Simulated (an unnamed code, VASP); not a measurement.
# SrUN2: results and run times by method

The system is a crystal of composition SrUN2. A relaxation at fixed volume at the r²SCAN+U level (4 atoms, 8×8×8 k mesh) took 11 min in the unnamed code, on 4 threads of an Arm Neoverse N1, building on an earlier run.

Starting cell: 4 atoms, space group C2/m, edges of 6.389, 6.317 and 6.317 Å, angles of 33°, 32.9° and 32.9°, 16.74 Å³ per atom. Relaxation at fixed volume, run with the unnamed code. Further output: populations. Settings: plane waves to 500 eV with PAW; an 8×8×8 k mesh; spin-polarised; started from an earlier run. r²SCAN+U (U = 1.3 eV on U) took 11 min on 4 threads of an Arm Neoverse N1. Result: no gap, net moment 1.91 μB.

The cell is the same as at the start above. Single point with forces, stress and populations, computed with VASP 6.6.1. Settings: plane waves to 600 eV with PAW (N, Sr_sv, U); a 6×6×6 k mesh; spin-polarised; PBE+U (U = 1.3 eV on U). Result: no gap, pressure 0.0 GPa, largest force 0.042 eV/Å, net moment 1.81 μB.

The r²SCAN+U run was launched with `dft run input.yaml --threads 4 --pin off --max-ram 6144MiB --backend cpu --events-out ev --progress --plain --runs-dir out`.

Each time is the wall time of a single run on a shared host, where other jobs can slow it. The times of the unnamed code are those of a development build of December 2026. With spin, its times can include a search for a lower state. Some runs may not have reached the lowest state. Results belong to these settings; their convergence is not shown here.
